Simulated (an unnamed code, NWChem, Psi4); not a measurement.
# Te2 at 21 levels of theory: results, times and hardware

Te2 has 2 atoms, and is taken here with a charge of −2 and with spin multiplicity 1. A run at the MP2/def2-TZVPPD level (118 basis functions) finished in Psi4, on 1 thread of an Intel Xeon 6975P-C (Granite Rapids).

Neighbour distances: Te–Te 2.85 Å. Single points, computed with the unnamed code. Settings: STO-3G (54 functions). Each one ran with 1 thread of an Arm Neoverse V1.

| Method | Energy (hartree) | Correlation energy (hartree) | Wall time | Notes |
| --- | --- | --- | --- | --- |
| BLYP | −13097.87848 | – | 2.4 s |  |
| PBE | −13096.92473 | – | 2.3 s |  |
| r²SCAN | −13098.55428 | – | 7.2 s |  |
| HF | −13093.92550 | – | 0.81 s |  |
| B3LYP | −13098.17300 | – | 2.4 s |  |
| HSE06 | −13097.67800 | – | 3.0 s |  |
| ωB97M-V | −13098.40420 | – | 25 s |  |
| B2PLYP | −13097.17157 | – | 3.6 s | 36 frozen orbitals |
| MP2 | −13093.93595 | −0.01046 | 0.97 s | 36 frozen orbitals |
| RPA@PBE | −13093.95725 | −0.03312 | 3.3 s | 36 frozen orbitals |
| CCSD(T) | −13093.94092 | −0.01542 | 1.1 s | 36 frozen orbitals |
| CCSDT | −13093.94092 | −0.01542 | 1.2 s | 36 frozen orbitals |
| CCSDT(Q) | −13093.94092 | −0.01542 | 1.4 s | 36 frozen orbitals |
| CCSDTQ | −13093.94092 | −0.01542 | 38 s | 36 frozen orbitals |
| full CI | −13093.94092 | – | 0.99 s | 36 frozen orbitals |

On like hardware and at like settings, ωB97M-V took about 11 times as long as PBE, B2PLYP about 1.5 times and RPA@PBE about 1.4 times. No ratio to PBE is drawn for some of the others, because of different settings, a very short run or possibly different loads on the hosts.

Neighbour distances at the start: Te–Te 2.80 Å. Geometry optimisations, computed with the unnamed code. Settings: def2-TZVPPD (118 functions); core potential. Hardware for each run: 2 threads of an Intel Xeon at 2.7 GHz.

| Method | Energy (hartree) | Wall time | Notes |
| --- | --- | --- | --- |
| PBE-D4 | −536.05170 | 14 s |  |
| r²SCAN-D4 | −536.26918 | 21 s |  |
| B3LYP-D4 | −536.24800 | 24 s |  |
| B2PLYP | −535.70782 | 53 s | 8 frozen orbitals |

No ratio to PBE-D4 is drawn for r²SCAN-D4, B3LYP-D4 or B2PLYP, because of possibly different numbers of steps.

Neighbour distances: Te–Te 2.85 Å. Single points, run with Psi4 1.11.

| Method | Basis | Energy (hartree) | Correlation energy (hartree) | HOMO–LUMO gap (eV) | Hardware | Notes |
| --- | --- | --- | --- | --- | --- | --- |
| RPBE | def2-QZVP (164 functions) | −536.16832 | – | 1.23 | 1 thread, Intel Xeon Platinum 8488C (Sapphire Rapids) | density fitting; core potential; also forces |
| TPSS | def2-SVP (52 functions) | −535.79056 | – | 1.61 | 1 thread, Intel Xeon Platinum 8488C (Sapphire Rapids) | core potential; also forces |
| HF | def2-TZVPPD (118 functions) | −533.98406 | – | 4.84 | 1 thread, Intel Xeon 6975P-C (Granite Rapids) | core potential; also forces |
| PBE0 | 3-21G (62 functions) | −13169.87263 | – | 3.20 | 1 thread, Intel Xeon 6975P-C (Granite Rapids) | also forces |
| MP2 | def2-TZVPPD (118 functions) | −534.91891 | −0.93485 | – | 1 thread, Intel Xeon 6975P-C (Granite Rapids) | 8 frozen orbitals; core potential |

No ratio to RPBE/def2-QZVP is drawn for TPSS/def2-SVP, PBE0/3-21G or MP2/def2-TZVPPD, since the runs differ in hardware or settings. The highest filled level lies above zero in at least one run, where the extra charge is then held only by the finite basis.

The geometry is the same as just above. Single points with forces, run with NWChem 7.3.0. Each one ran with 1 thread of an Intel Xeon 6975P-C (Granite Rapids).

| Method | Basis | Energy (hartree) | HOMO–LUMO gap (eV) | Notes |
| --- | --- | --- | --- | --- |
| BLYP | 3-21G (62 functions) | −13170.65907 | 1.52 |  |
| TPSS | def2-SVP (52 functions) | −535.79056 | 1.61 | core potential |
| HF | 3-21G (62 functions) | −13165.35412 | 8.10 |  |
| PBE0 | 3-21G (62 functions) | −13169.87261 | 3.20 |  |

On like hardware and at like settings, PBE0/3-21G took about as long as BLYP/3-21G. No ratio to BLYP/3-21G is drawn for TPSS/def2-SVP, since the runs differ in settings. The highest filled level lies above zero in at least one run, where the extra charge is then held only by the finite basis.

The MP2/def2-TZVPPD run was launched with `psi4 -i calc.inp -o calc.out -n 1`.

Times are wall-clock times, each measured once on a shared host, where other jobs can slow it. The times of the unnamed code are those of a development build of December 2026. Unless noted, its times include a search for a lower state from other starts. Results belong to these settings; their convergence is not shown here.
